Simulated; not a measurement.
The cost of calculations on LiAlSi2H3

LiAlSi2H3 has 7 atoms, and is taken here as neutral and with spin multiplicity 2. A run at the r²SCAN-D4/def2-SVP level (78 basis functions) took 8.1 s, on 1 thread of an Arm Neoverse V1. Every run below took under ten seconds.

Neighbour distances include: Si–Si 2.26 Å, Al–Si 2.43 to 2.56 Å, Li–Si 2.66 Å, Li–Al 2.72 Å. Single points, run with an electronic-structure code. Settings: unrestricted. Hardware for each run: 1 thread of an Arm Neoverse V1.

Method     Basis                    Energy (hartree)  Wall time  Notes
r²SCAN-D4  def2-SVP (78 functions)  −830.28976        8.1 s      no search from other starts
HF         STO-3G (35 functions)    −819.14750        1.5 s

No ratio is drawn from the two times, since the runs differ in settings.

The r²SCAN-D4/def2-SVP run was launched with:
    dft run input.yaml --threads 1 --pin off --max-ram 2610MiB --events-out events.jsonl --progress --plain --runs-dir runs

Times are wall-clock times, each measured once on a shared host, where other jobs can slow it. The times of the program are those of a development build of December 2026. Unless noted, its times include a search for a lower state from other starts. The results hold for the settings shown, and need not be converged.
